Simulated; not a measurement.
# Timings for CH3BTe: PBE, CCSD(T) and more

CH3BTe has 6 atoms, and is taken here with a charge of +1 and with spin multiplicity 2. A run at the CCSD(T)/def2-TZVPP level (154 basis functions) finished in 2.7 min, on 2 threads of an Arm Neoverse V1. Every run below took under five minutes.

Neighbour distances include: C–Te 2.23 Å, B–Te 2.10 Å, B–C 1.52 Å, C–H 1.09 Å. Single points, run with an electronic-structure code. Settings: unrestricted; core potential. Each run used 2 threads of an Arm Neoverse V1.

| Method | Basis | Energy (hartree) | Correlation energy (hartree) | Wall time | Notes |
| --- | --- | --- | --- | --- | --- |
| PBE-D4 | def2-TZVPP (154 functions) | −332.36399 | – | 4.9 s |  |
| r²SCAN-D4 | def2-TZVPP (154 functions) | −332.52836 | – | 10 s |  |
| B3LYP-D4 | def2-TZVPP (154 functions) | −332.56439 | – | 5.0 s |  |
| PBE0-D4 | def2-TZVPP (154 functions) | −332.39205 | – | 5.0 s |  |
| ωB97M-V | def2-TZVPP (154 functions) | −332.39869 | – | 21 s |  |
| B2PLYP | def2-TZVPP (154 functions) | −332.22315 | – | 13 s | 6 frozen orbitals |
| MP2 | def2-QZVPP (286 functions) | −331.88020 | −0.86053 | 39 s | 6 frozen orbitals |
| CCSD(T) | def2-TZVPP (154 functions) | −331.72440 | −0.70946 | 2.7 min | 6 frozen orbitals |

No ratio to PBE-D4/def2-TZVPP is drawn for the higher levels, because of different settings or searches for a lower state.

The CCSD(T)/def2-TZVPP run was launched with `dft run in.yaml --threads 2 --pin off --events-out ev --progress --plain --max-ram 4352MiB`.

Times are wall-clock times, each measured once on a host shared with other jobs, which makes it rough. The times of the program are those of a development build of December 2026. Unless noted, its times include a search for a lower state from other starts. Results belong to these settings; their convergence is not shown here.
